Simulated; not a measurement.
# PNO at 5 levels of theory: results, times and hardware

The system is a crystal of composition PNO. A run at the HSE06 level (6 atoms, 4×4×4 k mesh) finished in 43 s, on 4 threads of an Arm Neoverse V1.

Cell: 6 atoms, space group Cc, edges of 4.641, 4.641 and 4.619 Å, angles of 117.5°, 117.5° and 90.1°, 12.55 Å³ per atom. Single points with forces, stress and bands on a path, run with an electronic-structure code. Settings: no spin polarisation. Hardware for each run: 4 threads of an Arm Neoverse V1.

| Method | Basis | k mesh | Gap (eV) | Pressure (GPa) | Largest force (eV/Å) | Wall time |
| --- | --- | --- | --- | --- | --- | --- |
| PBE | PAW, 420 eV | 6×6×8 | 5.17 | 6.1 | 0.374 | 6.6 s |
| r²SCAN | PAW, 500 eV | 6×6×8 | 5.77 | 0.0 | 0.004 | 11 s |
| HSE06 | PAW, 420 eV | 4×4×4 | 6.71 | −0.6 | 0.165 | 43 s |
| PBE0 | PAW, 420 eV | 4×4×4 | 7.48 | −0.7 | 0.167 | 42 s |

No ratio to PBE is drawn for r²SCAN, HSE06 or PBE0, since the runs differ in settings.

Starting cell: 6 atoms, space group Cc, edges of 4.718, 4.718 and 4.683 Å, angles of 117.7°, 117.7° and 90.1°, 13.07 Å³ per atom. Relaxations of cell and atoms, run with an electronic-structure code. Settings: a 6×6×6 k mesh; no spin polarisation. Hardware for each run: 4 threads of an Arm Neoverse V1.

| Method | Basis | Relaxed volume (Å³/atom) | Gap (eV) | Wall time |
| --- | --- | --- | --- | --- |
| LDA | PAW, 420 eV | 12.36 | 5.00 | 34 s |
| r²SCAN | PAW, 500 eV | 12.55 | 5.77 | 40 s |

No ratio is drawn from the two times, since the runs differ in settings.

The HSE06 run was launched with `dft run input.yaml --threads 4 --pin off --max-ram 5529MiB --backend cpu --events-out ev --progress --plain --runs-dir out`.

Times are wall-clock times, each measured once on a host shared with other jobs, which makes it rough. The program was a development build of December 2026, and later builds may differ in speed. Gaps are read on the k mesh, which can miss the band edges. Results belong to these settings; their convergence is not shown here.
